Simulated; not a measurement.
# C2H3Si: results and run times by method

C2H3Si has 6 atoms, and is taken here with a charge of +1 and with spin multiplicity 1. A run at the CCSD(T)/def2-TZVPP level (146 basis functions) finished in 10 s, on 2 threads of an Intel Xeon Platinum 8259CL (Cascade Lake).

Neighbour distances: Si–C 1.79 to 2.17 Å, C–C 1.34 Å, C–H 1.08 to 1.13 Å. Single points, run with an electronic-structure code. Settings: def2-TZVPP (146 functions). Each run used 2 threads of an Intel Xeon Platinum 8259CL (Cascade Lake).

| Method | Energy (hartree) | Correlation energy (hartree) | HOMO–LUMO gap (eV) | Wall time | Notes |
| --- | --- | --- | --- | --- | --- |
| PBE-D4 | −366.92894 | – | – | 2.0 s |  |
| r²SCAN-D4 | −367.09761 | – | – | 3.0 s |  |
| B3LYP-D4 | −367.20776 | – | – | 2.2 s |  |
| PBE0-D4 | −366.96061 | – | 5.76 | 2.1 s |  |
| ωB97M-V | −367.13073 | – | – | 6.0 s |  |
| CCSD(T) | −366.55740 | −0.44267 | – | 10 s | 7 frozen orbitals |

At the same numerical settings on the same kind of machine, r²SCAN-D4 took about 1.5 times as long as PBE-D4, ωB97M-V about 3.1 times and CCSD(T) about 5.1 times.

The CCSD(T) run was launched with `dft run in.yaml --threads 2 --pin off --events-out ev --progress --plain --max-ram 4352MiB`.

Times are wall-clock times, each measured once on a host shared with other jobs, which makes it rough. The times of the program are those of a development build of December 2026. Unless noted, its times include a search for a lower state from other starts. Results belong to these settings; their convergence is not shown here.
